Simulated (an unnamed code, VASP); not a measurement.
# What PBE cost for B32As31Br

The system is a supercell of composition B32As31Br.

Cell: 64 atoms, edges of 9.536 Å, angles of 90°, 13.55 Å³ per atom. Single points with forces and populations, run with the unnamed code. Settings: no spin polarisation. Each one ran with one NVIDIA H100 GPU and 2 threads of an AMD EPYC 7R13 (Zen 3).
- PBE (plane waves to 420 eV with PAW; 1×1×1 shifted mesh; symmetry off; also analysis of states): 6.3 s; gap 0.78 eV, largest force 0.049 eV/Å
- PBEsol (plane waves to 420 eV with PAW; 3×3×3 mesh; also stress): 8.5 s; gap 0.04 eV, largest force 0.472 eV/Å
- r²SCAN (plane waves to 500 eV with PAW; 1×1×1 shifted mesh; symmetry off; also analysis of states): 10 s; gap 0.79 eV, largest force 0.158 eV/Å

No ratio to PBE is drawn for r²SCAN, since the runs differ in settings.

The cell is the same as above. Single points with forces and stress, computed with VASP 6.6.1. Settings: plane waves to 420 eV with PAW (As, B, Br); no spin polarisation.
- PBEsol (2×2×2 shifted mesh): gap 0.68 eV, pressure 2.2 GPa, largest force 0.515 eV/Å
- HSE06 (1×1×1 mesh; PRECFOCK = Fast; also fields on a grid): gap 1.15 eV, pressure 2.6 GPa, largest force 0.717 eV/Å

The forces show that the atoms are well away from equilibrium.

Each step of the HSE06 run was launched with `mpirun -np 1 vasp_gam > vasp.out`.

Each time is the wall time of a single run on a host shared with other jobs, which makes it rough. Other jobs may have used the GPU too. The unnamed code was a development build of December 2026, and later builds may differ in speed. Gaps lie between the cell's highest filled and lowest empty level on the k mesh. The results hold for the settings shown, and need not be converged.
